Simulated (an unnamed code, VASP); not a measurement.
The cost of calculations on GeBrF

The system is a slab of composition GeBrF. A run at the HSE06 level (3 atoms, 6×6×1 k mesh) took 68 s in the unnamed code, on 4 threads of an AMD EPYC 9R45 (Zen 5).

Cell: 3 atoms, edges of 3.639, 3.639 and 28.984 Å, angles of 90°, 90° and 120°. Single points with forces, stress and bands on a path, computed with the unnamed code. Settings: no spin polarisation. Each run used 4 threads of an AMD EPYC 9R45 (Zen 5).

Method  Basis        k mesh   Gap (eV)  Largest force (eV/Å)  Wall time  Notes
PBE     PAW, 420 eV  12×12×1  2.92      0.154                 2.4 s      also fields on a grid
r²SCAN  PAW, 500 eV  12×12×1  3.23      0.005                 4.1 s
HF      PAW, 420 eV  6×6×1    9.84      0.336                 89 s
HSE06   PAW, 420 eV  6×6×1    3.86      0.052                 68 s       also fields on a grid
PBE0    PAW, 420 eV  6×6×1    4.57      0.058                 63 s       also fields on a grid

No ratio to PBE is drawn for r²SCAN, HSE06 or PBE0, since the runs differ in settings.

The starting cell is the same as above. Relaxation of the atoms and part of the cell, run with the unnamed code. Settings: plane waves to 420 eV with PAW; a 6×6×1 k mesh; no spin polarisation. HSE06 took 2.7 min on 4 threads of an AMD EPYC 9R45 (Zen 5). Result: gap 3.91 eV.

Another structure of this composition, at the start: 3 atoms, edges of 3.667, 3.667 and 28.984 Å, angles of 90°, 90° and 120°. Relaxations of the atoms and part of the cell, computed with the unnamed code. Settings: a 12×12×1 k mesh; no spin polarisation. Each one ran with 4 threads of an AMD EPYC 9R45 (Zen 5).

Method  Basis        Gap (eV)  Wall time  Notes
PBEsol  PAW, 420 eV  2.78      7.3 s
r²SCAN  PAW, 500 eV  3.23      14 s       also fields on a grid

No ratio is drawn from the two times, since the runs differ in settings.

Another structure of this composition: 3 atoms, edges of 3.772, 3.772 and 28.625 Å, angles of 90°, 90° and 120°. Single points with forces and stress, computed with VASP 6.6.1. Settings: no spin polarisation.

Method  Basis                      k mesh   Gap (eV)  Largest force (eV/Å)  Notes
PBE     PAW (Br, F, Ge_d), 520 eV  12×12×1  3.07      0.197                 also fields on a grid
r²SCAN  PAW (Br, F, Ge_d), 580 eV  12×12×1  3.42      0.001
HSE06   PAW (Br, F, Ge_d), 520 eV  6×6×1    4.07      0.037

The HSE06 (unnamed code, single point) run was launched with:
    dft run input.yaml --threads 4 --pin off --max-ram 5529MiB --backend cpu --events-out ev --progress --plain --runs-dir out

Each time is the wall time of a single run on a host shared with other jobs, which makes it rough. The times of the unnamed code are those of a development build of December 2026. Gaps lie between the cell's highest filled and lowest empty level on the k mesh. The results hold for the settings shown, and need not be converged.
